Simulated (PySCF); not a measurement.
# CH2AsFO2 at 2 levels of theory: results, times and hardware

CH2AsFO2 (SMILES F[AsH2].O=C=O) has 7 atoms, and is taken here as neutral and with spin multiplicity 1. An NMR calculation at the PBE0/pcSseg-2 level (235 basis functions) took 33 s in PySCF, on 1 thread of an AMD EPYC 7R43 (Zen 3). Every run below took under a minute.

Neighbour distances: As–F 1.78 Å, C–O 1.16 Å, As–H 1.53 Å. No bond of normal length joins AsH2F and CO2, which come within 2.81 Å. TDDFT calculation with polarisability, computed with PySCF 2.14.0 (with in-house routines). Settings: def2-SVPD (143 functions); density fitting. CAM-B3LYP (6 singlets and 2 triplets) took 17 s on 1 thread of an AMD EPYC 7R43 (Zen 3). Result: lowest singlet excitation 5.33 eV, HOMO–LUMO gap 9.18 eV.

The geometry is the same as above. NMR calculation with field gradients, run with PySCF 2.14.0 (with in-house routines). Settings: pcSseg-2 (235 functions); density fitting. PBE0 took 33 s on 1 thread of an AMD EPYC 7R43 (Zen 3). Result: mean C shielding 51.2 ppm, mean H shielding 24.00 ppm, HOMO–LUMO gap 6.81 eV.

Times are wall-clock times, each measured once on a shared host, where other jobs can slow it. The results hold for the settings shown, and need not be converged.
